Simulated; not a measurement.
# C2H3S at 6 levels of theory: results, times and hardware

C2H3S (SMILES C[C+]=S) has 6 atoms, and is taken here with a charge of +1 and with spin multiplicity 1. A run at the CCSD(T)/def2-TZVPP level (146 basis functions) needed 12 s, on 2 threads of an Intel Xeon Platinum 8259CL (Cascade Lake). Every run below took under a minute.

Neighbour distances: C–S 1.49 Å, C–C 1.41 Å, C–H 1.10 Å. Single points, run with an electronic-structure code. Settings: def2-TZVPP (146 functions). Each one ran with 2 threads of an Intel Xeon Platinum 8259CL (Cascade Lake).
- PBE-D4: 1.5 s; energy −475.65779 hartree
- r²SCAN-D4: 2.6 s; energy −475.85310 hartree
- B3LYP-D4: 2.2 s; energy −475.95233 hartree
- PBE0-D4: 2.3 s; energy −475.69073 hartree, HOMO–LUMO gap 7.51 eV
- ωB97M-V: 6.0 s; energy −475.86770 hartree
- CCSD(T) (7 frozen orbitals): 12 s; energy −475.28263 hartree, correlation energy −0.53115 hartree

With matching settings and hardware, r²SCAN-D4 took about 1.7 times as long as PBE-D4, ωB97M-V about 4.0 times and CCSD(T) about 7.7 times.

The CCSD(T) run was launched with `dft run in.yaml --threads 2 --pin off --events-out ev --progress --plain --max-ram 4352MiB`.

Times are wall-clock times, each measured once on a shared host, where other jobs can slow it. The program was a development build of December 2026, and later builds may differ in speed. Unless noted, its times include a search for a lower state from other starts. Results belong to these settings; their convergence is not shown here.
